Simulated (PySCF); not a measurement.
# What WP04 and PBE0 cost for C7H16N2Si

C7H16N2Si (SMILES C1CCC([SiH]2NCCN2)C1) has 26 atoms, and is taken here as neutral and with spin multiplicity 1. An NMR calculation at the PBE0/pcSseg-1 level (257 basis functions) took 2.0 min in PySCF, on 1 thread of an Arm Neoverse N1.

Neighbour distances include: Si–N 1.74 Å, Si–C 1.88 Å, C–N 1.45 Å, C–C 1.53 to 1.55 Å. NMR calculations, run with PySCF 2.14.0 (with in-house routines). Settings: pcSseg-1 (257 functions); density fitting. Hardware for each run: 1 thread of an Arm Neoverse N1.

| Method | Mean C shielding (ppm) | Mean H shielding (ppm) | HOMO–LUMO gap (eV) | Wall time | Notes |
| --- | --- | --- | --- | --- | --- |
| PBE0 | 150.4 | 29.44 | 7.52 | 2.0 min | also field gradients |
| WP04 | 136.1 | 29.85 | 7.01 | 2.0 min |  |

No cost ratio is given, since the runs differ in settings.

Each time is the wall time of a single run on a shared host, where other jobs can slow it. Results belong to these settings; their convergence is not shown here.
